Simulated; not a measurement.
# Timings for Si2NH7O6: PBE, RPA@r²SCAN and more

Si2NH7O6 has 16 atoms, and is taken here with a charge of +1 and with spin multiplicity 2. A run at the RPA@r²SCAN/aug-cc-pVDZ level (278 basis functions) took 17 s, on one NVIDIA H100 GPU and 2 threads of an AMD EPYC 7R13 (Zen 3).

Neighbour distances: Si–O 1.64 to 1.67 Å, Si–N 1.71 to 1.74 Å, O–H 0.96 to 0.98 Å, N–H 1.02 Å. Single points, computed with an electronic-structure code. Settings: unrestricted. Each run used one NVIDIA H100 GPU and 2 threads of an AMD EPYC 7R13 (Zen 3).

| Method | Basis | Energy (hartree) | Correlation energy (hartree) | Wall time | Notes |
| --- | --- | --- | --- | --- | --- |
| PBE-D4 | def2-TZVP (333 functions) | −1088.78617 | – | 6.0 s | no search from other starts; started from an earlier run |
| LC-ωPBE | def2-TZVP (333 functions) | −1089.10200 | – | 6.5 s | no search from other starts; started from an earlier run |
| PBE0-D4 | def2-TZVP (333 functions) | −1088.81857 | – | 6.0 s | no search from other starts |
| RPA@r²SCAN | aug-cc-pVDZ (278 functions) | −1087.86717 | −2.29395 | 17 s | 17 frozen orbitals |

No ratio to PBE-D4/def2-TZVP is drawn for LC-ωPBE/def2-TZVP, PBE0-D4/def2-TZVP or RPA@r²SCAN/aug-cc-pVDZ, because of different settings or a start from an earlier run.

The RPA@r²SCAN/aug-cc-pVDZ run was launched with `dft run in.yaml --threads 2 --pin off --events-out ev --progress --plain --max-ram 32768MiB --backend cuda --devices 0, --max-vram 18GiB`.

Times are wall-clock times, each measured once on a host shared with other jobs, which makes it rough. Other jobs may have used the GPU too. The program was a development build of December 2026, and later builds may differ in speed. Unless noted, its times include a search for a lower state from other starts. The results hold for the settings shown, and need not be converged.
